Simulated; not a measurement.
# What PBE and r²SCAN cost for NbI4

The system is a crystal of composition NbI4. A run at the r²SCAN level (10 atoms, 4×4×6 k mesh) finished in 3.0 min, on 1 thread of an Arm Neoverse V1. Every run below took under five minutes.

Cell: 10 atoms, space group P4/mcc, edges of 8.802, 8.802 and 6.584 Å, angles of 90°, 51.01 Å³ per atom. Single points with forces and stress, computed with an electronic-structure code. Settings: a 4×4×6 k mesh; no spin polarisation. Hardware for each run: 1 thread of an Arm Neoverse V1.
- PBE (plane waves to 420 eV with PAW; also DOS, populations and fields on a grid): 3.4 min; no gap, pressure 0.0 GPa, largest force 0.003 eV/Å
- r²SCAN (plane waves to 500 eV with PAW): 3.0 min; no gap, pressure −0.1 GPa, largest force 0.022 eV/Å

No cost ratio is given, since the runs differ in settings.

The r²SCAN run was launched with `dft run input.yaml --threads 1 --pin off --max-ram 2560MiB --backend cpu --events-out ev --progress --plain --runs-dir out`.

Times are wall-clock times, each measured once on a host shared with other jobs, which makes it rough. The times of the program are those of a development build of December 2026. Results belong to these settings; their convergence is not shown here.
